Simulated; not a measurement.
What PBE and HSE06 cost for ZnIn2S4

The system is a crystal of composition ZnIn2S4. A run at the HSE06 level (14 atoms, 2×4×2 k mesh) finished in 2.2 min, on one NVIDIA H100 GPU and 2 threads of an AMD EPYC 7R13 (Zen 3). Every run below took under five minutes.

Cell: 14 atoms, space group P2/m, edges of 6.693, 3.870 and 12.549 Å, angles of 90°, 100.1° and 90°, 22.86 Å³ per atom. Single points with forces, stress and bands on a path, run with an electronic-structure code. Settings: no spin polarisation. Hardware for each run: one NVIDIA H100 GPU and 2 threads of an AMD EPYC 7R13 (Zen 3).

Method  Basis        k mesh  Gap (eV)  Pressure (GPa)  Largest force (eV/Å)  Wall time  Notes
PBE     PAW, 420 eV  4×6×2   1.55      2.9             0.171                 18 s       also fields on a grid
r²SCAN  PAW, 500 eV  4×6×2   2.03      0.9             0.027                 14 s
HSE06   PAW, 420 eV  2×4×2   2.58      1.0             0.240                 2.2 min
PBE0    PAW, 420 eV  2×4×2   3.25      0.8             0.243                 1.8 min    also fields on a grid

No ratio to PBE is drawn for r²SCAN, HSE06 or PBE0, since the runs differ in settings.

Starting cell: 14 atoms, space group P2/m, edges of 6.707, 3.878 and 12.511 Å, angles of 90°, 100.1° and 90°, 22.88 Å³ per atom. Relaxation of cell and atoms, run with an electronic-structure code. Settings: plane waves to 500 eV with PAW; a 4×6×2 k mesh; no spin polarisation. r²SCAN+rVV10 took 49 s on one NVIDIA H100 GPU and 2 threads of an AMD EPYC 7R13 (Zen 3). Result: relaxed volume 22.86 Å³/atom, gap 2.00 eV.

Each time is the wall time of a single run on a host shared with other jobs, which makes it rough. Other jobs may have used the GPU too. The times of the program are those of a development build of December 2026. Gaps are read on the k mesh, which can miss the band edges. Results belong to these settings; their convergence is not shown here.
